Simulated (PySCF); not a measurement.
# What ωB97X and TPSSh cost for NdOCl

NdOCl has 3 atoms, and is taken here with a charge of −1 and with spin multiplicity 1. A run at the TPSSh level (63 basis functions) took 2.4 s in PySCF, on 2 threads of an Arm Neoverse V1, building on an earlier run. Every run below took under ten seconds.

Neighbour distances: Nd–Cl 2.87 Å, Nd–O 2.01 Å. Single points with forces, run with PySCF 2.14.0. Settings: Nd lcecp-0-SVP with ECP50, O def2-SVP, Cl def2-SVP (63 functions); density fitting; 4 f electrons in the core, outside the multiplicity; started from an earlier run. Hardware for each run: 2 threads of an Arm Neoverse V1.

| Method | Energy (hartree) | HOMO–LUMO gap (eV) | Wall time |
| --- | --- | --- | --- |
| TPSSh | −563.11254 | 1.59 | 2.4 s |
| ωB97X | −563.06978 | 5.97 | 2.6 s |

No cost ratio is given, because of a start from an earlier run. The highest filled level lies above zero in at least one run, where the extra charge is then held only by the finite basis.

The TPSSh run was launched with `OMP_NUM_THREADS=2 python run.py`.

Each time is the wall time of a single run on a host shared with other jobs, which makes it rough. Results belong to these settings; their convergence is not shown here.
